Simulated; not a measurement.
# Timings for C4H5GeNO2: r²SCAN, CCSD(T) and more

C4H5GeNO2 (SMILES O=Cc1n[c]([GeH3])co1) has 13 atoms, and is taken here as neutral and with spin multiplicity 1. A run at the CCSD(T)/def2-SVP level (155 basis functions) took 69 s, on 2 threads of an Intel Xeon Platinum 8488C (Sapphire Rapids). Every run below took under five minutes.

Neighbour distances include: Ge–C 1.94 Å, C–O 1.21 to 1.36 Å, C–N 1.31 to 1.38 Å, C–C 1.38 to 1.47 Å. Single points, computed with an electronic-structure code. Each run used 2 threads of an Intel Xeon Platinum 8488C (Sapphire Rapids).
- MP2 (def2-TZVPP, 335 functions; 16 frozen orbitals): 20 s; energy −2435.55618 hartree, correlation energy −1.53681 hartree
- CCSD(T) (def2-SVP, 155 functions; 16 frozen orbitals): 69 s; energy −2434.68390 hartree, correlation energy −1.34553 hartree

No ratio is drawn from the two times, since the runs differ in settings.

Another geometry was used too. Neighbour distances include: Ge–C 1.93 Å, C–O 1.20 to 1.35 Å, C–N 1.30 to 1.36 Å, C–C 1.37 to 1.46 Å. Single point, computed with an electronic-structure code. Settings: def2-SVP (155 functions); no search from other starts. r²SCAN-D4 took 2.6 s on 2 threads of an Intel Xeon Platinum 8488C (Sapphire Rapids). Result: energy −2436.86552 hartree, HOMO–LUMO gap 3.42 eV.

The CCSD(T)/def2-SVP run was launched with `dft run input.yaml --threads 2 --pin off --max-ram 5220MiB --events-out events.jsonl --progress --plain --runs-dir runs`.

Times are wall-clock times, each measured once on a shared host, where other jobs can slow it. The program was a development build of December 2026, and later builds may differ in speed. Unless noted, its times include a search for a lower state from other starts. The results hold for the settings shown, and need not be converged.
